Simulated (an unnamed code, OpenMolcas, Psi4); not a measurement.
# The cost of calculations on GaH2OF

GaH2OF (SMILES [OH][GaH][F]) has 5 atoms, and is taken here as neutral and with spin multiplicity 3, which need not be its ground state. A run at the CCSD(T)/cc-pVDZ level (65 basis functions) took 30 s in the unnamed code, on 1 thread of an Intel Xeon 6975P-C (Granite Rapids).

Neighbour distances: Ga–F 1.75 Å, Ga–O 1.77 Å, Ga–H 1.54 Å, O–H 0.96 Å. Single points, run with the unnamed code. Settings: cc-pVDZ (65 functions); unrestricted. Each one ran with 1 thread of an Intel Xeon 6975P-C (Granite Rapids).

| Method | Energy (hartree) | Correlation energy (hartree) | Wall time | Notes |
| --- | --- | --- | --- | --- |
| BLYP | −2100.98126 | – | 16 s |  |
| PBE | −2100.46511 | – | 12 s |  |
| r²SCAN | −2100.84097 | – | 41 s |  |
| HF | −2098.53683 | – | 8.1 s |  |
| B3LYP | −2100.96962 | – | 14 s |  |
| PBE0 | −2100.48886 | – | 23 s |  |
| ωB97M-V | −2100.75015 | – | 3.0 min |  |
| PBE-QIDH | −2100.02517 | – | 13 s | 11 frozen orbitals |
| MP2 | −2098.95034 | −0.41351 | 9.9 s | 11 frozen orbitals |
| RPA@PBE | −2099.20763 | −0.78071 | 17 s | 11 frozen orbitals |
| CCSD(T) | −2098.98691 | −0.45008 | 30 s | 11 frozen orbitals |

No ratio to PBE is drawn for the higher levels, because of different settings or searches for a lower state. MP2 gives 92 % of the correlation energy of CCSD(T).

The geometry is the same as above. Single points, computed with Psi4 1.11. Settings: cc-pVDZ (65 functions); unrestricted.

| Method | Energy (hartree) | Correlation energy (hartree) | Dipole (D) | Hardware | Notes |
| --- | --- | --- | --- | --- | --- |
| BLYP | −2100.98126 | – | 2.77 | 1 thread, Intel Xeon Platinum 8259CL (Cascade Lake) | also forces |
| TPSS | −2100.94012 | – | 3.38 | 1 thread, Intel Xeon Platinum 8259CL (Cascade Lake) | also forces |
| HF | −2098.53683 | – | 6.98 | 1 thread, Intel Xeon at 2.6 GHz (Ice Lake) | also forces |
| PBE0 | −2100.48146 | – | 5.12 | 1 thread, Intel Xeon Platinum 8259CL (Cascade Lake) | also forces |
| B2PLYP | −2100.35657 | – | – | 1 thread, AMD EPYC 7R43 (Zen 3) | 11 frozen orbitals; density fitting for correlation |
| MP2 | −2098.95034 | −0.41351 | – | 1 thread, Intel Xeon at 2.6 GHz (Ice Lake) | 11 frozen orbitals |
| MP3 | −2098.96582 | −0.42899 | – | 1 thread, AMD EPYC 7R43 (Zen 3) | 11 frozen orbitals |
| CCSD(T) | −2098.98691 | −0.45008 | – | 1 thread, Intel Xeon Platinum 8259CL (Cascade Lake) | 11 frozen orbitals |

MP2 gives 92 % of the correlation energy of CCSD(T).

The geometry is the same as above. Single points, run with OpenMolcas 26.06. Settings: cc-pVDZ (65 functions); unrestricted. Each one ran with 1 thread of an Arm Neoverse V1.

| Method | Energy (hartree) | Dipole (D) |
| --- | --- | --- |
| PBE | −2100.46510 | 3.28 |
| r²SCAN | −2100.83148 | 7.35 |
| PBE0 | −2100.48848 | 3.92 |

The CCSD(T) (unnamed code) run was launched with `dft run run.yaml --threads 1 --pin off --max-ram 3480MiB --events-out events.jsonl --progress --plain --runs-dir runs`.

Each time is the wall time of a single run on a host shared with other jobs, which makes it rough. The unnamed code was a development build of December 2026, and later builds may differ in speed. Unless noted, its times include a search for a lower state from other starts. Results belong to these settings; their convergence is not shown here.
